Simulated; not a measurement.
# The cost of calculations on CaPdF4

The system is a crystal of composition CaPdF4. A relaxation of cell and atoms at the r²SCAN+rVV10 level (6 atoms, 6×6×6 k mesh) needed 2.4 min, on 2 threads of an Arm Neoverse N1. Every run below took under five minutes.

Starting cell: 6 atoms, space group Cmmm, edges of 4.836, 4.836 and 3.693 Å, angles of 90°, 90° and 92.5°, 14.38 Å³ per atom. Relaxation of cell and atoms, computed with an electronic-structure code. Further output: fields on a grid. Settings: plane waves to 500 eV with PAW; a 6×6×6 k mesh; no spin polarisation. r²SCAN+rVV10 took 2.4 min on 2 threads of an Arm Neoverse N1. Result: relaxed volume 14.30 Å³/atom, no gap.

Starting cell: 6 atoms, space group Cmmm, edges of 4.940, 4.940 and 3.310 Å, angles of 90°, 90° and 91.4°, 13.46 Å³ per atom. Relaxation of cell and atoms, computed with an electronic-structure code. Further output: fields on a grid. Settings: plane waves to 420 eV with PAW; a 4×4×6 k mesh; no spin polarisation. PBEsol took 77 s on 2 threads of an Arm Neoverse N1. Result: relaxed volume 14.38 Å³/atom, no gap.

The r²SCAN+rVV10 run was launched with `dft run input.yaml --threads 2 --pin off --max-ram 2211MiB --backend cpu --events-out ev --progress --plain --runs-dir out`.

Times are wall-clock times, each measured once on a shared host, where other jobs can slow it. The program was a development build of December 2026, and later builds may differ in speed. Results belong to these settings; their convergence is not shown here.
